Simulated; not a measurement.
# What PBE and HSE06 cost for RbLuSe2

The system is a crystal of composition RbLuSe2. A run at the HSE06 level (4 atoms, 6×6×6 k mesh) took 5.7 min, on 4 threads of an Arm Neoverse V1. Every run below took under ten minutes.

Cell: 4 atoms, space group R-3m, edges of 8.283 Å, angles of 29°, 29.45 Å³ per atom. Single points with forces and stress, computed with an electronic-structure code. Settings: no spin polarisation.

| Method | Basis | k mesh | Gap (eV) | Pressure (GPa) | Largest force (eV/Å) | Wall time | Hardware | Notes |
| --- | --- | --- | --- | --- | --- | --- | --- | --- |
| PBE | PAW, 420 eV | 8×8×8 | 1.95 | 0.9 | 0.082 | 8.5 s | 4 threads, Arm Neoverse V1 | also bands on a path |
| r²SCAN | PAW, 500 eV | 6×6×6 | 2.35 | 0.0 | 0.000 | 11 s | 2 threads, Arm Neoverse V1 |  |
| HSE06 | PAW, 420 eV | 6×6×6 | 2.83 | 0.5 | 0.060 | 5.7 min | 4 threads, Arm Neoverse V1 | also bands on a path |

No ratio to PBE is drawn for r²SCAN or HSE06, since the runs differ in hardware or settings.

Starting cell: 4 atoms, space group R-3m, edges of 8.237 Å, angles of 29°, 29.06 Å³ per atom. Relaxations at fixed volume, run with an electronic-structure code. Settings: a 6×6×6 k mesh; no spin polarisation. Hardware for each run: 4 threads of an Arm Neoverse V1.

| Method | Basis | Gap (eV) | Wall time |
| --- | --- | --- | --- |
| PBE-D4 | PAW, 420 eV | 1.90 | 10 s |
| r²SCAN-D3(BJ)-ATM | PAW, 500 eV | 2.32 | 23 s |

No cost ratio is given, since the runs differ in settings.

The HSE06 run was launched with `dft run input.yaml --threads 4 --pin off --max-ram 4608MiB --backend cpu --events-out ev --progress --plain --runs-dir out`.

Times are wall-clock times, each measured once on a host shared with other jobs, which makes it rough. The program was a development build of December 2026, and later builds may differ in speed. Gaps are read on the k mesh, which can miss the band edges. The results hold for the settings shown, and need not be converged.
